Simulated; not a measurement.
# What r²SCAN and PBE0 cost for Si2NH3

Si2NH3 (SMILES [Si]=N[SiH3]) has 6 atoms, and is taken here as neutral and with spin multiplicity 3, which need not be its ground state. A run at the PBE0/def2-TZVPD level (150 basis functions) needed 2.3 min, on 1 thread of an AMD EPYC (Zen 3).

Neighbour distances: Si–N 1.58 to 1.73 Å, Si–H 1.49 Å. Single point, run with an electronic-structure code. Settings: def2-TZVPD (150 functions); unrestricted. PBE0 took 2.3 min on 1 thread of an AMD EPYC (Zen 3). Result: energy −635.12972 hartree.

Another geometry was used too. Neighbour distances: Si–N 1.60 to 1.70 Å, Si–H 1.47 Å. Single point, computed with an electronic-structure code. Settings: def2-SVP (65 functions); unrestricted; no search from other starts. r²SCAN-D4 took 93 s on 1 thread of an AMD EPYC (Zen 3). Result: energy −635.08873 hartree.

The PBE0/def2-TZVPD run was launched with `dft run input.yaml --threads 1 --pin off --max-ram 2610MiB --events-out events.jsonl --progress --plain --runs-dir runs`.

Each time is the wall time of a single run on a host shared with other jobs, which makes it rough. The program was a development build of December 2026, and later builds may differ in speed. Unless noted, its times include a search for a lower state from other starts. Results belong to these settings; their convergence is not shown here.
